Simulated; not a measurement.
# Timings for Ga4H4Se4: PBE and PBE0

Ga4H4Se4 has 12 atoms, and is taken here with a charge of −1 and with spin multiplicity 2. A run at the PBE0-D4/def2-TZVP level (408 basis functions) took 13 s, on one NVIDIA H100 GPU and 2 threads of an AMD EPYC 7R13 (Zen 3), building on an earlier run.

Neighbour distances: Ga–Se 2.41 to 2.59 Å, Ga–H 1.58 to 1.64 Å. Single points, computed with an electronic-structure code. Settings: def2-TZVP (408 functions); unrestricted; no search from other starts; density fitting; started from an earlier run. Hardware for each run: one NVIDIA H100 GPU and 2 threads of an AMD EPYC 7R13 (Zen 3).

| Method | Energy (hartree) | Wall time |
| --- | --- | --- |
| PBE-D4 | −17305.89584 | 8.0 s |
| PBE0-D4 | −17306.36531 | 13 s |

No ratio is drawn from the two times, because of a start from an earlier run.

The PBE0-D4 run was launched with `dft run in.yaml --threads 2 --pin off --events-out ev --progress --plain --max-ram 32768MiB --backend cuda --devices 0, --max-vram 18GiB`.

Each time is the wall time of a single run on a host shared with other jobs, which makes it rough. Other jobs may have used the GPU too. The program was a development build of December 2026, and later builds may differ in speed. Results belong to these settings; their convergence is not shown here.
